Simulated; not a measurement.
# W2Si3C: results and run times by method

The system is a crystal of composition W2Si3C. A relaxation of cell and atoms at the r²SCAN level (6 atoms, 10×10×8 k mesh) took 12 min, on 1 thread of an Arm Neoverse V1.

Starting cell: 6 atoms, space group Amm2, edges of 4.304, 4.304 and 4.479 Å, angles of 90°, 90° and 117.3°, 12.29 Å³ per atom. Relaxation of cell and atoms, run with an electronic-structure code. Settings: plane waves to 500 eV with PAW; a 10×10×8 k mesh; no spin polarisation. r²SCAN took 12 min on 1 thread of an Arm Neoverse V1. Result: relaxed volume 13.01 Å³/atom, no gap.

Starting cell: 6 atoms, space group Amm2, edges of 4.301, 4.301 and 4.460 Å, angles of 90°, 90° and 117.5°, 12.19 Å³ per atom. Relaxation of cell and atoms, computed with an electronic-structure code. Settings: plane waves to 420 eV with PAW; a 10×10×8 k mesh; no spin polarisation. PBEsol took 6.4 min on 1 thread of an Intel Xeon Platinum 8259CL (Cascade Lake). Result: relaxed volume 12.84 Å³/atom, no gap.

The r²SCAN run was launched with `dft run input.yaml --threads 1 --pin off --max-ram 2560MiB --backend cpu --events-out ev --progress --plain --runs-dir out`.

Each time is the wall time of a single run on a host shared with other jobs, which makes it rough. The times of the program are those of a development build of December 2026. Results belong to these settings; their convergence is not shown here.
